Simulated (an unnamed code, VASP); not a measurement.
# LiLuF4 at 2 levels of theory: results, times and hardware

The system is a crystal of composition LiLuF4. A relaxation of cell and atoms at the r²SCAN+rVV10 level (6 atoms, 6×6×6 k mesh) took 2.7 min in the unnamed code, on 2 threads of an Intel Xeon at 2.5 GHz (Skylake/Cascade Lake).

Starting cell: 6 atoms, space group Cmmm, edges of 4.729, 4.729 and 3.422 Å, angles of 90°, 90° and 87.8°, 12.74 Å³ per atom. Relaxation of cell and atoms, computed with the unnamed code. Settings: plane waves to 500 eV with PAW; a 6×6×6 k mesh; no spin polarisation. r²SCAN+rVV10 took 2.7 min on 2 threads of an Intel Xeon at 2.5 GHz (Skylake/Cascade Lake). Result: relaxed volume 12.44 Å³/atom, gap 6.53 eV.

The cell is the same as at the start above. Single point with forces and stress, run with VASP 6.6.1. Settings: plane waves to 750 eV with PAW (F, Li_sv, Lu); a 4×4×6 k mesh; no spin polarisation. PBEsol result: gap 5.81 eV, pressure 0.5 GPa, largest force 0.112 eV/Å.

The r²SCAN+rVV10 run was launched with `dft run input.yaml --threads 2 --pin off --max-ram 2211MiB --backend cpu --events-out ev --progress --plain --runs-dir out`.

Each time is the wall time of a single run on a host shared with other jobs, which makes it rough. The unnamed code was a development build of December 2026, and later builds may differ in speed. Gaps are read on the k mesh, which can miss the band edges. Results belong to these settings; their convergence is not shown here.
